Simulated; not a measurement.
# SnGeSiH2F at 2 levels of theory: results, times and hardware

SnGeSiH2F has 6 atoms, and is taken here with a charge of +1 and with spin multiplicity 1. A run at the r²SCAN-D4/def2-SVP level (100 basis functions) finished in 2.7 s, on 1 thread of an Intel Xeon Platinum 8375C (Ice Lake). Every run below took under ten seconds.

Neighbour distances: Sn–Si 2.66 Å, Ge–Si 2.62 Å, Ge–F 1.95 Å, Si–H 1.52 Å. No bond of normal length joins SnGeSiHF and H, which come within 2.11 Å. Single points, computed with an electronic-structure code. Hardware for each run: 1 thread of an Intel Xeon Platinum 8375C (Ice Lake).

| Method | Basis | Energy (hartree) | HOMO–LUMO gap (eV) | Wall time | Notes |
| --- | --- | --- | --- | --- | --- |
| r²SCAN-D4 | def2-SVP (100 functions) | −2681.11971 | 1.19 | 2.7 s | no search from other starts; core potential |
| HF | STO-3G (61 functions) | −8399.53764 | – | 1.2 s |  |

No ratio is drawn from the two times, since the runs differ in settings.

The r²SCAN-D4/def2-SVP run was launched with `dft run input.yaml --threads 1 --pin off --max-ram 2610MiB --events-out events.jsonl --progress --plain --runs-dir runs`.

Each time is the wall time of a single run on a shared host, where other jobs can slow it. The program was a development build of December 2026, and later builds may differ in speed. Unless noted, its times include a search for a lower state from other starts. Results belong to these settings; their convergence is not shown here.
